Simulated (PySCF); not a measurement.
# Timings for C4H8FNSi2: PBE, PBE0 and more

C4H8FNSi2 (SMILES C=CC(F)([SiH3])[SiH2]C#N) has 16 atoms, and is taken here as neutral and with spin multiplicity 1. An NMR calculation at the PBE0/pcSseg-1 level (190 basis functions) needed 28 s in PySCF, on 1 thread of an Arm Neoverse V1. Every run below took under a minute.

Neighbour distances include: Si–C 1.87 to 1.94 Å, C–F 1.41 Å, C–N 1.15 Å, C–C 1.32 to 1.49 Å. NMR calculations, run with PySCF 2.14.0 (with in-house routines). Settings: density fitting. Each one ran with 1 thread of an Arm Neoverse V1.
- LDA (6-31G*, 136 functions): 25 s; mean C shielding 82.9 ppm, mean H shielding 26.84 ppm, HOMO–LUMO gap 4.54 eV
- PBE (6-31G, 96 functions; also field gradients and a triplet excitation): 25 s; mean C shielding 87.1 ppm, mean H shielding 28.01 ppm, HOMO–LUMO gap 4.82 eV
- PBE0 (pcSseg-1, 190 functions; also field gradients): 28 s; mean C shielding 66.8 ppm, mean H shielding 26.79 ppm, HOMO–LUMO gap 6.66 eV

No ratio to PBE/6-31G is drawn for PBE0/pcSseg-1, since the runs differ in settings.

Each time is the wall time of a single run on a shared host, where other jobs can slow it. The results hold for the settings shown, and need not be converged.
